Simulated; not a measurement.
# C2H7Sn at 2 levels of theory: results, times and hardware

C2H7Sn has 10 atoms, and is taken here with a charge of +1 and with spin multiplicity 1. A run at the r²SCAN-D4/def2-SVP level (89 basis functions) needed 1.6 s, on 2 threads of an Arm Neoverse V1. Every run below took under ten seconds.

Neighbour distances: Sn–C 2.65 Å, C–C 1.35 Å, Sn–H 1.68 Å, C–H 1.08 Å. Single points, run with an electronic-structure code. Hardware for each run: 2 threads of an Arm Neoverse V1.

| Method | Basis | Energy (hartree) | Wall time | Notes |
| --- | --- | --- | --- | --- |
| r²SCAN-D4 | def2-SVP (89 functions) | −294.35343 | 1.6 s | no search from other starts; core potential |
| HF | STO-3G (44 functions) | −6041.96765 | 0.32 s |  |

No ratio is drawn from the two times, since the runs differ in settings.

The r²SCAN-D4/def2-SVP run was launched with `dft run input.yaml --threads 2 --pin off --max-ram 4350MiB --events-out events.jsonl --progress --plain --runs-dir runs`.

Times are wall-clock times, each measured once on a host shared with other jobs, which makes it rough. The times of the program are those of a development build of December 2026. Unless noted, its times include a search for a lower state from other starts. The results hold for the settings shown, and need not be converged.
